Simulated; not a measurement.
# Timings for SnP2S6: PBE, HSE06 and more

The system is a crystal of composition SnP2S6. A run at the HSE06 level (9 atoms, 4×4×4 k mesh) needed 2.1 min, on 8 threads of an Intel Xeon Platinum 8488C (Sapphire Rapids).

Cell: 9 atoms, space group R3, edges of 7.365 Å, angles of 48.2°, 22.62 Å³ per atom. Single points with forces, stress and bands on a path, computed with an electronic-structure code. Settings: no spin polarisation. Each run used 8 threads of an Intel Xeon Platinum 8488C (Sapphire Rapids).
- PBE (plane waves to 420 eV with PAW; 6×6×6 mesh; also fields on a grid): 7.0 s; gap 1.25 eV, pressure 2.8 GPa, largest force 0.217 eV/Å
- r²SCAN (plane waves to 500 eV with PAW; 6×6×6 mesh): 8.2 s; gap 1.58 eV, pressure 0.7 GPa, largest force 0.054 eV/Å
- HSE06 (plane waves to 420 eV with PAW; 4×4×4 mesh; also fields on a grid): 2.1 min; gap 2.23 eV, pressure 0.2 GPa, largest force 0.193 eV/Å
- PBE0 (plane waves to 420 eV with PAW; 4×4×4 mesh): 2.0 min; gap 2.92 eV, pressure 0.0 GPa, largest force 0.211 eV/Å

No ratio to PBE is drawn for r²SCAN, HSE06 or PBE0, since the runs differ in settings.

Starting cell: 9 atoms, space group R3, edges of 7.274 Å, angles of 48.7°, 22.13 Å³ per atom. Relaxation of cell and atoms, computed with an electronic-structure code. Settings: plane waves to 500 eV with PAW; a 6×6×6 k mesh; no spin polarisation. r²SCAN+rVV10 took 69 s on 8 threads of an Intel Xeon Platinum 8488C (Sapphire Rapids). Result: relaxed volume 22.62 Å³/atom, gap 1.56 eV.

The HSE06 run was launched with `dft run input.yaml --threads 8 --pin off --max-ram 12902MiB --backend cpu --events-out ev --progress --plain --runs-dir out`.

Times are wall-clock times, each measured once on a host shared with other jobs, which makes it rough. The times of the program are those of a development build of December 2026. Gaps are read on the k mesh, which can miss the band edges. Results belong to these settings; their convergence is not shown here.
